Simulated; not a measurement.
Timings for C6H12Cl4Si4: HF and r²SCAN

C6H12Cl4Si4 has 26 atoms, and is taken here as neutral and with spin multiplicity 1. A run at the r²SCAN-D4/def2-SVP level (288 basis functions) needed 6.3 s, on 8 threads of an Arm Neoverse V1. Every run below took under ten seconds.

Neighbour distances include: Si–Cl 2.02 to 2.04 Å, Si–Si 2.30 to 2.76 Å, Si–C 1.89 to 1.94 Å, C–C 1.54 to 1.55 Å. Single points, computed with an electronic-structure code. Each one ran with 8 threads of an Arm Neoverse V1.

Method     Basis                     Energy (hartree)  Wall time  Notes
r²SCAN-D4  def2-SVP (288 functions)  −3233.45669       6.3 s      no search from other starts
HF         STO-3G (114 functions)    −3192.56757       0.99 s

No ratio is drawn from the two times, since the runs differ in settings.

The r²SCAN-D4/def2-SVP run was launched with:
    dft run input.yaml --threads 8 --pin off --max-ram 13920MiB --events-out events.jsonl --progress --plain --runs-dir runs

Times are wall-clock times, each measured once on a shared host, where other jobs can slow it. The program was a development build of December 2026, and later builds may differ in speed. Unless noted, its times include a search for a lower state from other starts. The results hold for the settings shown, and need not be converged.
